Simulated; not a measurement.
# How long does r²SCAN take for C3HB?

C3HB has 5 atoms, and is taken here as neutral and with spin multiplicity 3, which need not be its ground state. A run at the r²SCAN-D4/def2-SVP level (61 basis functions) finished in 3.3 s, on 2 threads of an Intel Xeon at 2.5 GHz (Skylake/Cascade Lake). Every run below took under ten seconds.

Neighbour distances: C–C 1.34 to 1.53 Å, B–C 1.38 Å, C–H 1.07 Å. Single points, computed with an electronic-structure code. Settings: unrestricted. Hardware for each run: 2 threads of an Intel Xeon at 2.5 GHz (Skylake/Cascade Lake).

| Method | Basis | Energy (hartree) | Wall time | Notes |
| --- | --- | --- | --- | --- |
| r²SCAN-D4 | def2-SVP (61 functions) | −139.28658 | 3.3 s | no search from other starts |
| HF | STO-3G (21 functions) | −136.83808 | 2.3 s |  |

No cost ratio is given, since the runs differ in settings. A busy host probably lengthened the run of HF/STO-3G.

The r²SCAN-D4/def2-SVP run was launched with `dft run input.yaml --threads 2 --pin off --max-ram 4350MiB --events-out events.jsonl --progress --plain --runs-dir runs`.

Each time is the wall time of a single run on a shared host, where other jobs can slow it. The times of the program are those of a development build of December 2026. Unless noted, its times include a search for a lower state from other starts. Results belong to these settings; their convergence is not shown here.
